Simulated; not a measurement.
What HF and B3LYP cost for WH3SF5

WH3SF5 has 10 atoms, and is taken here as neutral and with spin multiplicity 1. A geometry optimisation at the B3LYP/def2-SVP level (135 basis functions) finished in 1.7 min, on 4 threads of an Arm Neoverse V1.

Neighbour distances at the start: W–F 1.86 to 1.87 Å, W–H 1.71 Å, S–H 1.36 to 1.38 Å. No bond of normal length joins WHF5 and H2S, which come within 1.87 Å. Geometry optimisation, computed with an electronic-structure code. Settings: def2-SVP (135 functions); core potential. B3LYP took 1.7 min on 4 threads of an Arm Neoverse V1. Result: energy −966.02976 hartree, dipole 4.48 D.

Neighbour distances at the start: W–F 1.84 to 1.85 Å, W–H 1.70 Å, S–H 1.34 to 1.37 Å. No bond of normal length joins WHF5 and H2S, which come within 1.87 Å. Geometry optimisation, computed with an electronic-structure code. Settings: def2-SVP (135 functions); core potential. HF took 36 s on 2 threads of an Arm Neoverse V1. Result: energy −962.44985 hartree, dipole 3.19 D.

The B3LYP run was launched with:
    dft run input.yaml --threads 4 --pin off --max-ram 5120MiB --backend cpu --events-out ev --progress --plain --runs-dir out

Each time is the wall time of a single run on a shared host, where other jobs can slow it. The program was a development build of December 2026, and later builds may differ in speed. Unless noted, its times include a search for a lower state from other starts. Results belong to these settings; their convergence is not shown here.
